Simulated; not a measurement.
# C7H9N at 8 levels of theory: results, times and hardware

C7H9N has 17 atoms, and is taken here with a charge of +1 and with spin multiplicity 2. A run at the CCSD(T)/def2-TZVPP level (374 basis functions) took 3.4 min, on one NVIDIA H100 GPU and 2 threads of an AMD EPYC 7R13 (Zen 3). Every run below took under five minutes.

Neighbour distances: C–N 1.39 Å, C–C 1.38 to 1.50 Å, N–H 1.01 Å, C–H 1.09 to 1.10 Å. Single points, run with an electronic-structure code. Settings: unrestricted. Each run used one NVIDIA H100 GPU and 2 threads of an AMD EPYC 7R13 (Zen 3).

| Method | Basis | Energy (hartree) | Correlation energy (hartree) | Wall time | Notes |
| --- | --- | --- | --- | --- | --- |
| PBE-D4 | def2-TZVPP (374 functions) | −326.35971 | – | 9.0 s |  |
| r²SCAN-D4 | def2-TZVPP (374 functions) | −326.58406 | – | 7.0 s |  |
| B3LYP-D4 | def2-TZVPP (374 functions) | −326.80117 | – | 6.0 s |  |
| PBE0-D4 | def2-TZVPP (374 functions) | −326.38869 | – | 6.5 s |  |
| ωB97M-V | def2-TZVPP (374 functions) | −326.62309 | – | 11 s |  |
| B2PLYP | def2-TZVPP (374 functions) | −326.47607 | – | 12 s | 8 frozen orbitals |
| MP2 | def2-QZVPP (726 functions) | −326.01397 | −1.34514 | 23 s | 8 frozen orbitals |
| CCSD(T) | def2-TZVPP (374 functions) | −326.04690 | −1.39187 | 3.4 min | 8 frozen orbitals |

No ratio to PBE-D4/def2-TZVPP is drawn for the higher levels, because of different settings or searches for a lower state. ⟨S²⟩ of the unrestricted determinant reaches 1.06, against 0.75 for a pure spin state.

The CCSD(T)/def2-TZVPP run was launched with `dft run in.yaml --threads 2 --pin off --events-out ev --progress --plain --max-ram 32768MiB --backend cuda --devices 0, --max-vram 18GiB`.

Times are wall-clock times, each measured once on a host shared with other jobs, which makes it rough. Other jobs may have used the GPU too. The program was a development build of December 2026, and later builds may differ in speed. Unless noted, its times include a search for a lower state from other starts. Results belong to these settings; their convergence is not shown here.
